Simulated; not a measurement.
# How long does r²SCAN take for CH5GaMgSe?

CH5GaMgSe has 9 atoms, and is taken here as neutral and with spin multiplicity 1. A run at the r²SCAN-D4/def2-SVP level (121 basis functions) finished in 2.6 s, on 2 threads of an Arm Neoverse V2. Every run below took under ten seconds.

Neighbour distances include: Ga–Se 2.38 Å, Mg–Ga 2.45 Å, C–Se 1.98 Å, Ga–H 1.62 to 1.64 Å. Single points, computed with an electronic-structure code. Hardware for each run: 2 threads of an Arm Neoverse V2.

| Method | Basis | Energy (hartree) | Wall time | Notes |
| --- | --- | --- | --- | --- |
| r²SCAN-D4 | def2-SVP (121 functions) | −4566.88593 | 2.6 s | no search from other starts |
| HF | STO-3G (55 functions) | −4511.86497 | 0.34 s |  |

No ratio is drawn from the two times, since the runs differ in settings.

The r²SCAN-D4/def2-SVP run was launched with `dft run input.yaml --threads 2 --pin off --max-ram 4350MiB --events-out events.jsonl --progress --plain --runs-dir runs`.

Each time is the wall time of a single run on a shared host, where other jobs can slow it. The times of the program are those of a development build of December 2026. Unless noted, its times include a search for a lower state from other starts. Results belong to these settings; their convergence is not shown here.
